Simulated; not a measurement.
# The cost of calculations on Li4Ga3Si3O12Br

The system is a periodic cell of composition Li4Ga3Si3O12Br. A run at the r²SCAN level (46 atoms, 3×3×3 k mesh) needed 3.3 min, on 1 thread of an Arm Neoverse V1. Every run below took under five minutes.

Cell: 46 atoms, space group P-43n, edges of 8.554 Å, angles of 90°, 13.61 Å³ per atom. Single points with forces, stress, populations and field gradients, run with an electronic-structure code. Settings: a 3×3×3 k mesh; no spin polarisation. Hardware for each run: 1 thread of an Arm Neoverse V1.
- PBE (plane waves to 420 eV with PAW): 1.9 min; gap 4.13 eV, pressure 3.8 GPa, largest force 0.359 eV/Å
- r²SCAN (plane waves to 500 eV with PAW): 3.3 min; gap 4.69 eV, pressure −0.5 GPa, largest force 0.118 eV/Å

No ratio is drawn from the two times, since the runs differ in settings.

The r²SCAN run was launched with `dft run input.yaml --threads 1 --pin off --max-ram 2560MiB --backend cpu --events-out ev --progress --plain --runs-dir out`.

Times are wall-clock times, each measured once on a shared host, where other jobs can slow it. The times of the program are those of a development build of December 2026. Gaps are read on the k mesh, which can miss the band edges. The results hold for the settings shown, and need not be converged.
